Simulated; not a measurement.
# AlSiH3OBrF at 4 levels of theory: results, times and hardware

AlSiH3OBrF (SMILES F[SiH2][O][AlH][Br]) has 8 atoms, and is taken here as neutral and with spin multiplicity 1. A run at the CCSD(T)/def2-SVP level (111 basis functions) needed 6.9 s, on 2 threads of an Intel Xeon 6975P-C (Granite Rapids). Every run below took under ten seconds.

Neighbour distances include: Al–Br 2.25 Å, Si–F 1.62 Å, Si–O 1.64 Å, Al–O 1.70 Å. Single points, computed with an electronic-structure code. Each one ran with 2 threads of an Intel Xeon 6975P-C (Granite Rapids).

| Method | Basis | Energy (hartree) | Correlation energy (hartree) | HOMO–LUMO gap (eV) | Dipole (D) | Wall time | Notes |
| --- | --- | --- | --- | --- | --- | --- | --- |
| PBE0 | def2-TZVPD (250 functions) | −3282.57123 | – | 7.46 | 2.07 | 6.6 s | also forces |
| MP2 | def2-TZVPP (236 functions) | −3280.62456 | −0.94856 | – | – | 4.5 s | 21 frozen orbitals |
| CCSD(T) | def2-SVP (111 functions) | −3279.72835 | −0.79119 | – | – | 6.9 s | 21 frozen orbitals |

No ratio to PBE0/def2-TZVPD is drawn for MP2/def2-TZVPP or CCSD(T)/def2-SVP, since the runs differ in settings.

Another geometry was used too. Neighbour distances include: Al–Br 2.24 Å, Si–F 1.60 Å, Si–O 1.63 Å, Al–O 1.67 Å. Single point, run with an electronic-structure code. Settings: def2-SVP (111 functions); no search from other starts. r²SCAN-D4 took 1.2 s on 2 threads of an Intel Xeon 6975P-C (Granite Rapids). Result: energy −3282.41317 hartree, HOMO–LUMO gap 6.27 eV.

The CCSD(T)/def2-SVP run was launched with `dft run input.yaml --threads 2 --pin off --max-ram 4350MiB --events-out events.jsonl --progress --plain --runs-dir runs`.

Each time is the wall time of a single run on a shared host, where other jobs can slow it. The program was a development build of December 2026, and later builds may differ in speed. Unless noted, its times include a search for a lower state from other starts. Results belong to these settings; their convergence is not shown here.
